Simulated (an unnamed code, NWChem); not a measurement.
# VNHCl2F at 14 levels of theory: results, times and hardware

VNHCl2F (SMILES [NH]=[V]([F])([Cl])[Cl]) has 6 atoms, and is taken here as neutral and with spin multiplicity 1. A run at the CCSD(T)/def2-TZVPP level (224 basis functions) needed 93 s in the unnamed code, on 4 threads of an Intel Xeon 6975P-C (Granite Rapids).

Neighbour distances: V–Cl 2.14 Å, V–F 1.72 Å, V–N 1.59 Å, N–H 1.01 Å. Single points, run with the unnamed code. Hardware for each run: 4 threads of an Intel Xeon 6975P-C (Granite Rapids).

| Method | Basis | Energy (hartree) | Correlation energy (hartree) | HOMO–LUMO gap (eV) | Dipole (D) | Wall time | Notes |
| --- | --- | --- | --- | --- | --- | --- | --- |
| BLYP-D4 | def2-TZVPP (224 functions) | −2019.94053 | – | 2.98 | – | 1.4 s |  |
| revPBE-D4 | def2-TZVPP (224 functions) | −2019.60612 | – | 3.04 | – | 1.3 s |  |
| B97M-V | def2-TZVPP (224 functions) | −2019.36724 | – | 3.36 | – | 4.0 s |  |
| r²SCAN-D4 | def2-TZVPP (224 functions) | −2019.74453 | – | 3.31 | 2.21 | 2.9 s | also forces |
| HSE06-D4 | def2-TZVPP (224 functions) | −2019.16586 | – | 4.43 | – | 2.1 s |  |
| LC-ωPBE | def2-TZVPP (224 functions) | −2019.31755 | – | 10.09 | – | 1.6 s |  |
| PBE0-D4 | def2-TZVPP (224 functions) | −2019.19553 | – | 5.21 | – | 1.9 s |  |
| B2PLYP | def2-TZVPP (224 functions) | −2019.38720 | – | – | – | 4.7 s | 17 frozen orbitals |
| MP2 | def2-QZVPP (377 functions) | −2018.14407 | −1.62306 | – | – | 31 s | 17 frozen orbitals |
| RPA@PBE | def2-TZVPP (224 functions) | −2018.52289 | −2.17073 | – | – | 2.9 s | 17 frozen orbitals |
| CCSD(T) | def2-TZVPP (224 functions) | −2017.99976 | −1.52849 | – | – | 93 s | 17 frozen orbitals |

On like hardware and at like settings, B2PLYP/def2-TZVPP took about 3.3 times as long as BLYP-D4/def2-TZVPP, RPA@PBE/def2-TZVPP about 2.0 times and CCSD(T)/def2-TZVPP about 66 times. No ratio to BLYP-D4/def2-TZVPP is drawn for r²SCAN-D4/def2-TZVPP or MP2/def2-QZVPP, since the runs differ in settings.

Neighbour distances: V–Cl 2.14 Å, V–F 1.72 Å, V–N 1.59 Å, N–H 1.01 Å. Single points, computed with NWChem 7.3.0.

| Method | Basis | Energy (hartree) | Correlation energy (hartree) | HOMO–LUMO gap (eV) | Dipole (D) | Hardware | Notes |
| --- | --- | --- | --- | --- | --- | --- | --- |
| PBE | 3-21G (73 functions) | −2009.18947 | – | – | – | 1 thread, AMD EPYC 9R45 (Zen 5) | also forces |
| HF | 3-21G (73 functions) | −2006.54458 | – | 12.00 | 4.49 | 1 thread, AMD EPYC 9R14 (Zen 4) | also forces |
| B3LYP | 6-31G* (109 functions) | −2019.70454 | – | 4.77 | 2.56 | 1 thread, AMD EPYC 9R14 (Zen 4) | Cartesian functions; also forces |
| CCSD(T) | 3-21G (73 functions) | −2007.25998 | −0.71540 | – | – | 1 thread, AMD EPYC 9R45 (Zen 5) | 17 frozen orbitals |

No ratio to PBE/3-21G is drawn for B3LYP/6-31G* or CCSD(T)/3-21G, since the runs differ in hardware or settings.

The CCSD(T)/def2-TZVPP run was launched with `dft run in.yaml --threads 4 --pin off --events-out ev --progress --plain --max-ram 10444MiB`.

Times are wall-clock times, each measured once on a shared host, where other jobs can slow it. The unnamed code was a development build of December 2026, and later builds may differ in speed. Unless noted, its times include a search for a lower state from other starts. The results hold for the settings shown, and need not be converged.
